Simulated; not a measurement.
# The cost of calculations on CH10NPSi3

CH10NPSi3 (SMILES [SiH3]C[SiH]1N[SiH2]P1) has 16 atoms, and is taken here as neutral and with spin multiplicity 1. A run at the r²SCAN-D4/def2-SVP level (150 basis functions) took 2.3 s, on 4 threads of an Arm Neoverse V1. Every run below took under ten seconds.

Neighbour distances include: Si–P 2.26 to 2.27 Å, Si–N 1.74 Å, Si–C 1.90 Å, P–H 1.38 Å. Single points, run with an electronic-structure code. Each run used 4 threads of an Arm Neoverse V1.

| Method | Basis | Energy (hartree) | Wall time | Notes |
| --- | --- | --- | --- | --- |
| r²SCAN-D4 | def2-SVP (150 functions) | −1308.15555 | 2.3 s | no search from other starts |
| HF | STO-3G (56 functions) | −1290.77663 | 0.24 s |  |

No cost ratio is given, since the runs differ in settings.

The r²SCAN-D4/def2-SVP run was launched with `dft run input.yaml --threads 4 --pin off --max-ram 7830MiB --events-out events.jsonl --progress --plain --runs-dir runs`.

Each time is the wall time of a single run on a shared host, where other jobs can slow it. The times of the program are those of a development build of December 2026. Unless noted, its times include a search for a lower state from other starts. Results belong to these settings; their convergence is not shown here.
